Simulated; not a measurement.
# The cost of calculations on C10H25NbO5

C10H25NbO5 has 41 atoms, and is taken here with a charge of +1 and with spin multiplicity 2. A run at the B3LYP-D4/def2-TZVP level (655 basis functions) needed 21 s, on one NVIDIA H100 GPU and 2 threads of an AMD EPYC 7R13 (Zen 3), building on an earlier run. Every run below took under a minute.

Neighbour distances: Nb–O 1.91 to 1.94 Å, C–O 1.40 to 1.41 Å, C–C 1.52 to 1.53 Å, C–H 1.11 to 1.12 Å. Single points, computed with an electronic-structure code. Settings: def2-TZVP (655 functions); unrestricted; no search from other starts; density fitting; core potential. Hardware for each run: one NVIDIA H100 GPU and 2 threads of an AMD EPYC 7R13 (Zen 3).

| Method | Energy (hartree) | Wall time | Notes |
| --- | --- | --- | --- |
| PBE-D4 | −828.56094 | 15 s | started from an earlier run |
| B3LYP-D4 | −829.52040 | 21 s | started from an earlier run |
| PBE0-D4 | −828.53750 | 27 s |  |

No ratio to PBE-D4 is drawn for B3LYP-D4 or PBE0-D4, because of different settings or a start from an earlier run. A busy host probably lengthened the runs of PBE-D4 and B3LYP-D4.

The B3LYP-D4 run was launched with `dft run in.yaml --threads 2 --pin off --events-out ev --progress --plain --max-ram 32768MiB --backend cuda --devices 0, --max-vram 18GiB`.

Each time is the wall time of a single run on a shared host, where other jobs can slow it. Other jobs may have used the GPU too. The program was a development build of December 2026, and later builds may differ in speed. Results belong to these settings; their convergence is not shown here.
